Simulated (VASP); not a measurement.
# Timings for UIr3: PBE and r²SCAN

The system is a crystal of composition UIr3. A run at the r²SCAN level (4 atoms, 8×8×8 k mesh) needed 21 min in VASP, with 1 MPI rank on an AMD EPYC 9R14 (Zen 4).

Cell: 4 atoms, space group Pm-3m, edges of 4.047 Å, angles of 90°, 16.57 Å³ per atom. Single points, run with VASP 6.6.1. Settings: an 8×8×8 k mesh.
- PBE (plane waves to 500 eV with PAW (Ir, U); no spin polarisation): 80 s with 1 MPI rank on an AMD EPYC 7R13 (Zen 3); no gap, pressure 0.1 GPa
- r²SCAN (plane waves to 800 eV with PAW (Ir, U); spin-polarised; also populations): 21 min with 1 MPI rank on an AMD EPYC 9R14 (Zen 4); no gap, pressure −3.7 GPa

No ratio is drawn from the two times, since the runs differ in hardware and settings. The time of r²SCAN includes a first step with PBE, which took 3.9 min.

Each step of the r²SCAN run was launched with `mpirun -np 1 vasp_std > vasp.out`.

Each time is the wall time of a single run on a shared host, where other jobs can slow it. Some runs may not have reached the lowest state. The results hold for the settings shown, and need not be converged.
